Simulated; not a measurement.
# Si2H4F: results and run times by method

Si2H4F has 7 atoms, and is taken here with a charge of +1 and with spin multiplicity 1. A run at the CCSD(T)/def2-TZVPP level (171 basis functions) took 17 s, on 2 threads of an Intel Xeon. Every run below took under a minute.

Neighbour distances: Si–Si 2.30 Å, Si–F 2.04 Å, Si–H 1.48 to 1.61 Å, F–H 0.94 Å. Single points, run with an electronic-structure code. Settings: def2-TZVPP (171 functions). Each run used 2 threads of an Intel Xeon.

| Method | Energy (hartree) | Correlation energy (hartree) | HOMO–LUMO gap (eV) | Wall time | Notes |
| --- | --- | --- | --- | --- | --- |
| PBE-D4 | −680.54546 | – | – | 1.5 s |  |
| r²SCAN-D4 | −680.83572 | – | – | 2.6 s |  |
| B3LYP-D4 | −680.99059 | – | – | 1.9 s |  |
| PBE0-D4 | −680.59780 | – | 4.02 | 1.9 s |  |
| ωB97M-V | −680.86556 | – | – | 5.5 s |  |
| CCSD(T) | −679.89376 | −0.53381 | – | 17 s | 11 frozen orbitals |

On like hardware and at like settings, r²SCAN-D4 took about 1.7 times as long as PBE-D4, ωB97M-V about 3.8 times and CCSD(T) about 11 times.

The CCSD(T) run was launched with `dft run in.yaml --threads 2 --pin off --events-out ev --progress --plain --max-ram 4352MiB`.

Each time is the wall time of a single run on a shared host, where other jobs can slow it. The times of the program are those of a development build of December 2026. Unless noted, its times include a search for a lower state from other starts. The results hold for the settings shown, and need not be converged.
